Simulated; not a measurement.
# CHBO: results and run times by method

CHBO (SMILES B=[C][O-]) has 4 atoms, and is taken here with a charge of −1 and with spin multiplicity 2. A run at the CCSD(T)/def2-SVPD level (71 basis functions) finished in 9.3 s, on 1 thread of an Arm Neoverse V1. Every run below took under a minute.

Neighbour distances: C–O 1.22 Å, B–C 1.40 Å, B–H 1.19 Å. Single points, computed with an electronic-structure code. Settings: unrestricted. Each one ran with 1 thread of an Arm Neoverse V1.
- PBE0 (def2-TZVPD, 123 functions; also forces): 7.5 s; energy −138.61728 hartree
- MP2 (def2-TZVPPD, 131 functions; 3 frozen orbitals): 21 s; energy −138.45014 hartree, correlation energy −0.47881 hartree
- CCSD(T) (def2-SVPD, 71 functions; 3 frozen orbitals): 9.3 s; energy −138.25683 hartree, correlation energy −0.44421 hartree

No ratio to PBE0/def2-TZVPD is drawn for MP2/def2-TZVPPD or CCSD(T)/def2-SVPD, since the runs differ in settings. The highest filled level lies above zero in at least one run, where the extra charge is then held only by the finite basis. ⟨S²⟩ of the unrestricted determinant reaches 1.00, against 0.75 for a pure spin state. The T1 diagnostic reaches 0.049, so coupled cluster is less dependable here than usual.

Another geometry was used too. Neighbour distances: C–O 1.27 Å, B–C 1.35 Å, B–H 1.18 Å. Single point, computed with an electronic-structure code. Settings: def2-SVPD (71 functions); unrestricted; no search from other starts. r²SCAN-D4 took 16 s on 1 thread of an Arm Neoverse V1. Result: energy −138.54698 hartree.

The CCSD(T)/def2-SVPD run was launched with `dft run input.yaml --threads 1 --pin off --max-ram 2610MiB --events-out events.jsonl --progress --plain --runs-dir runs`.

Times are wall-clock times, each measured once on a host shared with other jobs, which makes it rough. The program was a development build of December 2026, and later builds may differ in speed. Unless noted, its times include a search for a lower state from other starts. The results hold for the settings shown, and need not be converged.
